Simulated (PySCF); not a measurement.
# What WP04 and B3LYP cost for C5H7F3

C5H7F3 (SMILES CC(F)=CC(F)CF) has 15 atoms, and is taken here as neutral and with spin multiplicity 1. A run at the B3LYP/def2-SVP level (147 basis functions) needed 4.9 s in PySCF, on 1 thread of an AMD EPYC 9R45 (Zen 5). Every run below took under a minute.

Neighbour distances: C–F 1.35 to 1.38 Å, C–C 1.32 to 1.53 Å, C–H 1.08 to 1.10 Å. NMR calculation, run with PySCF 2.14.0 (with in-house routines). Settings: pcSseg-1 (171 functions); density fitting; continuum solvent, dimethylsulfoxide. WP04 took 13 s on 1 thread of an AMD EPYC 9R45 (Zen 5). Result: mean C shielding 75.8 ppm, mean H shielding 28.04 ppm, HOMO–LUMO gap 6.57 eV.

The geometry is the same as above. Single point, computed with PySCF 2.14.0 (with in-house routines). Settings: def2-SVP (147 functions); density fitting; continuum solvent, dimethylsulfoxide. B3LYP took 4.9 s on 1 thread of an AMD EPYC 9R45 (Zen 5). Result: energy −493.87498 hartree, HOMO–LUMO gap 7.21 eV, dipole 4.25 D.

Times are wall-clock times, each measured once on a host shared with other jobs, which makes it rough. Results belong to these settings; their convergence is not shown here.
